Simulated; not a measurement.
# How long does CCSD(T) take for C2H3AuOSe?

C2H3AuOSe has 8 atoms, and is taken here with a charge of +1 and with spin multiplicity 2. A run at the CCSD(T)/def2-SVP level (121 basis functions) needed 3.2 min, on 2 threads of an Arm Neoverse V1, building on an earlier run. Every run below took under five minutes.

Neighbour distances include: Au–Se 2.40 Å, Au–C 1.94 Å, C–Se 1.98 Å, C–O 1.15 Å. Single points, run with an electronic-structure code. Settings: unrestricted; no search from other starts; core potential; started from an earlier run. Each run used 2 threads of an Arm Neoverse V1.

| Method | Basis | Energy (hartree) | Correlation energy (hartree) | Wall time | Notes |
| --- | --- | --- | --- | --- | --- |
| LDA | def2-TZVP (199 functions) | −2685.48532 | – | 3.5 s |  |
| PBE-D4 | def2-TZVP (199 functions) | −2689.87420 | – | 7.0 s |  |
| B97M-V | def2-TZVP (199 functions) | −2689.88271 | – | 29 s |  |
| r²SCAN-D4 | def2-TZVP (199 functions) | −2690.32912 | – | 18 s |  |
| LC-ωPBE | def2-TZVP (199 functions) | −2689.94139 | – | 9.5 s |  |
| PBE0-D4 | def2-TZVP (199 functions) | −2689.89974 | – | 12 s |  |
| ωB97M-V | def2-TZVP (199 functions) | −2690.08337 | – | 32 s |  |
| PBE-QIDH | def2-TZVP (199 functions) | −2689.36447 | – | 18 s | 12 frozen orbitals |
| CCSD(T) | def2-SVP (121 functions) | −2687.40621 | −1.05539 | 3.2 min | 12 frozen orbitals |

No ratio to PBE-D4/def2-TZVP is drawn for the higher levels, because of different settings or a start from an earlier run.

The CCSD(T)/def2-SVP run was launched with `dft run in.yaml --threads 2 --pin off --events-out ev --progress --plain --max-ram 4352MiB`.

Times are wall-clock times, each measured once on a shared host, where other jobs can slow it. The times of the program are those of a development build of December 2026. The results hold for the settings shown, and need not be converged.
